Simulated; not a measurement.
Na31Cl33: results and run times by method

The system is a supercell of composition Na31Cl33. A run at the HSE06 level (64 atoms, 1×1×1 shifted k mesh) took 24 s, on one NVIDIA GB300 GPU and 8 threads of an Arm Neoverse V2.

Cell: 64 atoms, edges of 11.200 Å, angles of 90°, 21.95 Å³ per atom. Single point with forces, populations and analysis of states, run with an electronic-structure code. Settings: plane waves to 420 eV with PAW; a 1×1×1 shifted k mesh; no spin polarisation; symmetry off. HSE06 took 24 s on one NVIDIA GB300 GPU and 8 threads of an Arm Neoverse V2. Result: gap 3.30 eV, largest force 0.077 eV/Å.

Starting cell: 64 atoms, edges of 11.200 Å, angles of 90°, 21.95 Å³ per atom. Its atoms' positions may differ from those above. Relaxation of the atoms, run with an electronic-structure code. Further output: populations. Settings: plane waves to 420 eV with PAW; a 1×1×1 shifted k mesh; no spin polarisation; symmetry off. PBEsol took 20 s on one NVIDIA GB300 GPU and 8 threads of an Arm Neoverse V2. Result: gap 1.89 eV.

The HSE06 run was launched with:
    dft run in.yaml --threads 8 --pin off --max-ram 118750MiB --runs-dir r --events-out ev --progress --plain --backend cuda --devices 0,

Times are wall-clock times, each measured once on a host shared with other jobs, which makes it rough. Other jobs may have used the GPU too. The times of the program are those of a development build of December 2026. Gaps lie between the cell's highest filled and lowest empty level on the k mesh. Results belong to these settings; their convergence is not shown here.
